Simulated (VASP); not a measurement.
# How long does r²SCAN take for Be3ZnSe4?

The system is a crystal of composition Be3ZnSe4. A run at the r²SCAN level (8 atoms, 6×6×2 k mesh) finished in 13 min in VASP, with 1 MPI rank on an AMD EPYC (Zen 5).

Cell: 8 atoms, space group P3m1, edges of 3.747, 3.747 and 12.412 Å, angles of 90°, 90° and 120°, 18.87 Å³ per atom. Single points with forces and stress, run with VASP 6.6.1. Settings: a 6×6×2 k mesh; no spin polarisation.

| Method | Basis | Gap (eV) | Pressure (GPa) | Largest force (eV/Å) | Wall time | Hardware | Notes |
| --- | --- | --- | --- | --- | --- | --- | --- |
| PBE | PAW (Be, Se, Zn), 520 eV | 2.60 | 0.2 | 0.016 | 48 s | 1 MPI rank, Intel Xeon 6975P-C (Granite Rapids) |  |
| RPBE | PAW (Be, Se, Zn), 600 eV | 2.70 | 2.2 | 0.087 | 65 s | 1 MPI rank, AMD EPYC (Zen 5) |  |
| r²SCAN | PAW (Be, Se, Zn), 660 eV | 3.09 | −1.0 | 0.187 | 13 min | 1 MPI rank, AMD EPYC (Zen 5) | symmetry off |

No ratio to PBE is drawn for r²SCAN, since the runs differ in hardware and settings. The time of r²SCAN includes a first step with PBE, which took 3.0 min.

Each step of the r²SCAN run was launched with `mpirun -np 1 vasp_std > vasp.out`.

Times are wall-clock times, each measured once on a host shared with other jobs, which makes it rough. Gaps are read on the k mesh, which can miss the band edges. Results belong to these settings; their convergence is not shown here.
